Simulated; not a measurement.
# C4H6N2S: results and run times by method

C4H6N2S (SMILES CCc1ncsn1) has 13 atoms, and is taken here as neutral and with spin multiplicity 1. A run at the CCSD(T)/def2-SVP level (132 basis functions) took 19 s, on 4 threads of an Arm Neoverse V1. Every run below took under a minute.

Neighbour distances include: N–S 1.67 Å, C–S 1.73 Å, C–N 1.30 to 1.37 Å, C–C 1.50 to 1.53 Å. Single points, computed with an electronic-structure code. Hardware for each run: 4 threads of an Arm Neoverse V1.
- MP2 (def2-TZVPP, 312 functions; 11 frozen orbitals): 7.2 s; energy −662.72478 hartree, correlation energy −1.23169 hartree
- CCSD(T) (def2-SVP, 132 functions; 11 frozen orbitals): 19 s; energy −662.13686 hartree, correlation energy −1.08905 hartree

No ratio is drawn from the two times, since the runs differ in settings.

Another geometry was used too. Neighbour distances include: N–S 1.63 Å, C–S 1.73 Å, C–N 1.29 to 1.36 Å, C–C 1.49 to 1.53 Å. Single point, computed with an electronic-structure code. Settings: def2-SVP (132 functions); no search from other starts. r²SCAN-D4 took 1.7 s on 4 threads of an Arm Neoverse V1. Result: energy −663.22831 hartree.

The CCSD(T)/def2-SVP run was launched with `dft run input.yaml --threads 4 --pin off --max-ram 7830MiB --events-out events.jsonl --progress --plain --runs-dir runs`.

Each time is the wall time of a single run on a host shared with other jobs, which makes it rough. The program was a development build of December 2026, and later builds may differ in speed. Unless noted, its times include a search for a lower state from other starts. Results belong to these settings; their convergence is not shown here.
